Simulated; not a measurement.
# What HF and r²SCAN cost for YH3O3

YH3O3 has 7 atoms, and is taken here as neutral and with spin multiplicity 3, which need not be its ground state. A run at the r²SCAN-D4/def2-SVP level (88 basis functions) took 3.6 s, on 2 threads of an Arm Neoverse V2. Every run below took under ten seconds.

Neighbour distances: Y–O 1.88 to 2.04 Å, Y–H 1.71 to 2.74 Å, O–H 0.96 Å. Single points, computed with an electronic-structure code. Settings: unrestricted. Each run used 2 threads of an Arm Neoverse V2.

| Method | Basis | Energy (hartree) | Wall time | Notes |
| --- | --- | --- | --- | --- |
| r²SCAN-D4 | def2-SVP (88 functions) | −265.45215 | 3.6 s | no search from other starts; core potential |
| HF | STO-3G (45 functions) | −3520.74108 | 1.6 s |  |

No ratio is drawn from the two times, since the runs differ in settings.

The r²SCAN-D4/def2-SVP run was launched with `dft run input.yaml --threads 2 --pin off --max-ram 5220MiB --events-out events.jsonl --progress --plain --runs-dir runs`.

Times are wall-clock times, each measured once on a shared host, where other jobs can slow it. The times of the program are those of a development build of December 2026. Unless noted, its times include a search for a lower state from other starts. The results hold for the settings shown, and need not be converged.
